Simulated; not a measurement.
# CH4AlF2Si: results and run times by method

CH4AlF2Si (SMILES [CH2][SiH2][Al]([F])[F]) has 9 atoms, and is taken here as neutral and with spin multiplicity 2. A run at the r²SCAN-D4/def2-SVP level (98 basis functions) took 2.9 s, on 2 threads of an Intel Xeon Platinum 8259CL (Cascade Lake). Every run below took under ten seconds.

Neighbour distances include: Al–Si 2.43 Å, Al–F 1.66 Å, Si–C 1.83 Å, Si–H 1.48 Å. Single points, run with an electronic-structure code. Settings: unrestricted. Hardware for each run: 2 threads of an Intel Xeon Platinum 8259CL (Cascade Lake).

| Method | Basis | Energy (hartree) | Wall time | Notes |
| --- | --- | --- | --- | --- |
| r²SCAN-D4 | def2-SVP (98 functions) | −771.69833 | 2.9 s | no search from other starts |
| HF | STO-3G (37 functions) | −760.47441 | 0.36 s |  |

No ratio is drawn from the two times, since the runs differ in settings.

The r²SCAN-D4/def2-SVP run was launched with `dft run input.yaml --threads 2 --pin off --max-ram 4350MiB --events-out events.jsonl --progress --plain --runs-dir runs`.

Times are wall-clock times, each measured once on a shared host, where other jobs can slow it. The program was a development build of December 2026, and later builds may differ in speed. Unless noted, its times include a search for a lower state from other starts. The results hold for the settings shown, and need not be converged.
